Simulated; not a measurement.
# Y2Cl2: results and run times by method

The system is a sheet of composition Y2Cl2. A run at the r²SCAN level (4 atoms, 12×12×1 k mesh) finished in 2.8 min, on 1 thread of an Intel Xeon Platinum 8259CL (Cascade Lake). Every run below took under five minutes.

Cell: 4 atoms, edges of 3.742, 3.742 and 36.098 Å, angles of 90°, 90° and 120°. Single points with forces and stress, computed with an electronic-structure code. Settings: no spin polarisation. Each run used 1 thread of an Intel Xeon Platinum 8259CL (Cascade Lake).
- PBE (plane waves to 420 eV with PAW; 6×6×1 mesh): 6.4 s; no gap, largest force 0.010 eV/Å
- r²SCAN (plane waves to 500 eV with PAW; 12×12×1 mesh; also bands on a path, DOS, Bader charges, populations and fields on a grid): 2.8 min; no gap, largest force 0.128 eV/Å

No ratio is drawn from the two times, since the runs differ in settings.

The r²SCAN run was launched with `dft run input.yaml --threads 1 --pin off --max-ram 3072MiB --backend cpu --events-out ev --progress --plain --runs-dir out`.

Times are wall-clock times, each measured once on a shared host, where other jobs can slow it. The program was a development build of December 2026, and later builds may differ in speed. The results hold for the settings shown, and need not be converged.
